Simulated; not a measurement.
# Cd15Si16SbP32 at 2 levels of theory: results, times and hardware

The system is a supercell of composition Cd15Si16SbP32 with a charge of +2 per cell. A run at the HSE06 level (64 atoms, 1×1×1 shifted k mesh) took 40 s, on one NVIDIA GB200 GPU and 8 threads of an Arm Neoverse V2. Every run below took under a minute.

Cell: 64 atoms, edges of 11.289, 11.289 and 10.501 Å, angles of 90°, 20.91 Å³ per atom. Single point with forces, populations and analysis of states, run with an electronic-structure code. Settings: plane waves to 420 eV with PAW; a 1×1×1 shifted k mesh; spin-polarised; symmetry off. HSE06 took 40 s on one NVIDIA GB200 GPU and 8 threads of an Arm Neoverse V2. Result: largest force 0.266 eV/Å.

At one k point in this cell, the results of HSE06 may be off.

Starting cell: 64 atoms, edges of 11.289, 11.289 and 10.501 Å, angles of 90°, 20.91 Å³ per atom. Its atoms' positions may differ from those above. Relaxation of the atoms, run with an electronic-structure code. Further output: populations. Settings: plane waves to 420 eV with PAW; a 1×1×1 shifted k mesh; spin-polarised; symmetry off. PBEsol took 6.2 s on one NVIDIA GB200 GPU and 8 threads of an Arm Neoverse V2. Result: gap 0.22 eV, net moment 1.00 μB.

The HSE06 run was launched with `dft run in.yaml --threads 8 --pin off --max-ram 118750MiB --runs-dir r --events-out ev --progress --plain --backend cuda --devices 0, --max-vram 170GiB`.

Each time is the wall time of a single run on a shared host, where other jobs can slow it. Other jobs may have used the GPU too. The program was a development build of December 2026, and later builds may differ in speed. With spin, its times can include a search for a lower state. Gaps lie between the cell's highest filled and lowest empty level on the k mesh. Results belong to these settings; their convergence is not shown here.
